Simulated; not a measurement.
C3NaO: results and run times by method

C3NaO (SMILES [O][C]12[C]3[C]1[Na]32) has 5 atoms, and is taken here as neutral and with spin multiplicity 2. A run at the r²SCAN-D4/def2-SVP level (71 basis functions) finished in 6.3 s, on 1 thread of an Arm Neoverse N1. Every run below took under ten seconds.

Neighbour distances: Na–C 2.23 to 2.35 Å, C–O 1.20 Å, C–C 1.37 to 1.43 Å. Single points, computed with an electronic-structure code. Settings: unrestricted. Each one ran with 1 thread of an Arm Neoverse N1.

Method     Basis                    Energy (hartree)  Wall time  Notes
r²SCAN-D4  def2-SVP (71 functions)  −351.34782        6.3 s      no search from other starts
HF         STO-3G (29 functions)    −345.69003        0.71 s

No ratio is drawn from the two times, since the runs differ in settings.

The r²SCAN-D4/def2-SVP run was launched with:
    dft run input.yaml --threads 1 --pin off --max-ram 2610MiB --events-out events.jsonl --progress --plain --runs-dir runs

Each time is the wall time of a single run on a host shared with other jobs, which makes it rough. The program was a development build of December 2026, and later builds may differ in speed. Unless noted, its times include a search for a lower state from other starts. The results hold for the settings shown, and need not be converged.
